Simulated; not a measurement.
# SrTl2 at 2 levels of theory: results, times and hardware

The system is a crystal of composition SrTl2. A run at the r²SCAN level (3 atoms, 12×12×12 k mesh) finished in 55 s, on 1 thread of an Arm Neoverse V1. Every run below took under a minute.

Starting cell: 3 atoms, space group I4/mmm, edges of 5.928 Å, angles of 138.6°, 138.6° and 59.9°, 30.02 Å³ per atom. Relaxation of cell and atoms, computed with an electronic-structure code. Settings: plane waves to 420 eV with PAW; a 6×6×6 k mesh; no spin polarisation. PBE took 34 s on 1 thread of an Intel Xeon Platinum 8259CL (Cascade Lake). Result: relaxed volume 33.37 Å³/atom, no gap.

Another cell: 3 atoms, space group I4/mmm, edges of 6.529 Å, angles of 142.9°, 142.9° and 53.4°, 33.51 Å³ per atom. Single point with forces and stress, run with an electronic-structure code. Settings: plane waves to 500 eV with PAW; a 12×12×12 k mesh; no spin polarisation. r²SCAN took 55 s on 1 thread of an Arm Neoverse V1. Result: no gap, pressure −1.2 GPa, largest force 0.111 eV/Å.

The r²SCAN run was launched with `dft run input.yaml --threads 1 --pin off --max-ram 2560MiB --backend cpu --events-out ev --progress --plain --runs-dir out`.

Each time is the wall time of a single run on a shared host, where other jobs can slow it. The times of the program are those of a development build of December 2026. Results belong to these settings; their convergence is not shown here.
